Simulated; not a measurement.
# Timings for C3H4ClN: LDA, CCSD(T) and more

C3H4ClN (SMILES ClCC1=CN1) has 9 atoms, and is taken here as neutral and with spin multiplicity 1. A run at the CCSD(T)/def2-TZVPP level (222 basis functions) took 2.7 min, on 2 threads of an Intel Xeon Platinum 8488C (Sapphire Rapids). Every run below took under five minutes.

Neighbour distances include: C–Cl 1.80 Å, C–N 1.50 Å, C–C 1.27 to 1.45 Å, N–H 1.02 Å. Single points, computed with an electronic-structure code. Each one ran with 2 threads of an Intel Xeon Platinum 8488C (Sapphire Rapids).

| Method | Basis | Energy (hartree) | Correlation energy (hartree) | HOMO–LUMO gap (eV) | Dipole (D) | Wall time | Notes |
| --- | --- | --- | --- | --- | --- | --- | --- |
| LDA | def2-TZVPP (222 functions) | −628.61800 | – | 2.94 | – | 5.5 s |  |
| revPBE-D4 | def2-TZVPP (222 functions) | −631.52302 | – | 3.10 | – | 5.5 s |  |
| B97M-V | def2-TZVPP (222 functions) | −631.50100 | – | 3.68 | – | 15 s |  |
| r²SCAN-D4 | def2-TZVPP (222 functions) | −631.49509 | – | 3.46 | 2.10 | 11 s | also forces |
| HSE06-D4 | def2-TZVPP (222 functions) | −631.25934 | – | 4.59 | – | 10 s |  |
| PBE0-D4 | def2-TZVPP (222 functions) | −631.27684 | – | 5.37 | – | 8.5 s |  |
| r²SCAN0-D4 | def2-TZVPP (222 functions) | −631.46878 | – | 5.62 | – | 10 s |  |
| PBE-QIDH | def2-TZVPP (222 functions) | −631.15589 | – | – | – | 10 s | 9 frozen orbitals |
| MP2 | def2-QZVPP (418 functions) | −630.78074 | −0.94204 | – | – | 44 s | 9 frozen orbitals |
| RPA@PBE | def2-TZVPP (222 functions) | −631.17062 | −1.40222 | – | – | 9.5 s | 9 frozen orbitals |
| CCSD(T) | def2-TZVPP (222 functions) | −630.77306 | −0.95483 | – | – | 2.7 min | 9 frozen orbitals |

On like hardware and at like settings, RPA@PBE/def2-TZVPP took about as long as PBE-QIDH/def2-TZVPP, and CCSD(T)/def2-TZVPP about 16 times as long. No ratio to PBE-QIDH/def2-TZVPP is drawn for MP2/def2-QZVPP, since the runs differ in settings.

The CCSD(T)/def2-TZVPP run was launched with `dft run in.yaml --threads 2 --pin off --events-out ev --progress --plain --max-ram 4352MiB`.

Times are wall-clock times, each measured once on a host shared with other jobs, which makes it rough. The times of the program are those of a development build of December 2026. Unless noted, its times include a search for a lower state from other starts. Results belong to these settings; their convergence is not shown here.
